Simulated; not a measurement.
# CH9BGeSi: results and run times by method

CH9BGeSi (SMILES B[SiH2][CH2][GeH3]) has 13 atoms, and is taken here as neutral and with spin multiplicity 1. A run at the CCSD(T)/def2-TZVPP level (278 basis functions) needed 5.0 min, on 4 threads of an Arm Neoverse V1. Every run below took under ten minutes.

Neighbour distances include: Ge–C 1.96 Å, Si–C 1.87 Å, B–Si 2.01 Å, Ge–H 1.54 Å. Single points, run with an electronic-structure code. Each run used 4 threads of an Arm Neoverse V1.

| Method | Basis | Energy (hartree) | Correlation energy (hartree) | HOMO–LUMO gap (eV) | Dipole (D) | Wall time | Notes |
| --- | --- | --- | --- | --- | --- | --- | --- |
| PBE-D4 | def2-TZVPP (278 functions) | −2434.27178 | – | 3.33 | 0.92 | 4.8 s | also forces |
| r²SCAN-D4 | def2-TZVPP (278 functions) | −2434.76810 | – | 3.93 | 0.96 | 8.5 s | also forces |
| PBE0-D4 | def2-TZVPP (278 functions) | −2434.37962 | – | 5.52 | – | 6.0 s |  |
| ωB97M-V | def2-TZVPP (278 functions) | −2434.65091 | – | 9.59 | 0.99 | 21 s | also forces |
| ωB97X-V | def2-TZVPP (278 functions) | −2434.60187 | – | 10.05 | – | 13 s |  |
| B2PLYP | def2-TZVPP (278 functions) | −2434.28525 | – | – | – | 11 s | 16 frozen orbitals |
| MP2 | def2-QZVPP (543 functions) | −2433.10187 | −0.95972 | – | – | 55 s | 16 frozen orbitals |
| CCSD(T) | def2-TZVPP (278 functions) | −2432.84348 | −0.75559 | – | – | 5.0 min | 16 frozen orbitals |

On like hardware and at like settings, r²SCAN-D4/def2-TZVPP took about 1.8 times as long as PBE-D4/def2-TZVPP, and ωB97M-V/def2-TZVPP about 4.3 times. No ratio to PBE-D4/def2-TZVPP is drawn for the other higher levels, since the runs differ in settings.

The CCSD(T)/def2-TZVPP run was launched with `dft run in.yaml --threads 4 --pin off --events-out ev --progress --plain --max-ram 10444MiB`.

Times are wall-clock times, each measured once on a shared host, where other jobs can slow it. The times of the program are those of a development build of December 2026. Unless noted, its times include a search for a lower state from other starts. The results hold for the settings shown, and need not be converged.
